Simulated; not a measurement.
# How long does CCSD(T) take for GeSiHBr?

GeSiHBr (SMILES [Ge]=[SiH]Br) has 4 atoms, and is taken here as neutral and with spin multiplicity 1. A run at the CCSD(T)/def2-TZVPP level (152 basis functions) finished in 86 s, on 1 thread of an Arm Neoverse V1.

Neighbour distances: Si–Br 2.25 Å, Ge–Si 2.28 Å, Si–H 1.49 Å. Single points, run with an electronic-structure code. Each run used 1 thread of an Arm Neoverse V1.

| Method | Basis | Energy (hartree) | Correlation energy (hartree) | HOMO–LUMO gap (eV) | Dipole (D) | Wall time | Notes |
| --- | --- | --- | --- | --- | --- | --- | --- |
| PBE0 | def2-TZVPD (163 functions) | −4940.55681 | – | 2.02 | 1.39 | 13 s | also forces |
| CCSD(T) | def2-TZVPP (152 functions) | −4937.93677 | −0.65437 | – | – | 86 s | 23 frozen orbitals |

No ratio is drawn from the two times, since the runs differ in settings.

The CCSD(T)/def2-TZVPP run was launched with `dft run input.yaml --threads 1 --pin off --max-ram 2610MiB --events-out events.jsonl --progress --plain --runs-dir runs`.

Each time is the wall time of a single run on a host shared with other jobs, which makes it rough. The program was a development build of December 2026, and later builds may differ in speed. Unless noted, its times include a search for a lower state from other starts. Results belong to these settings; their convergence is not shown here.
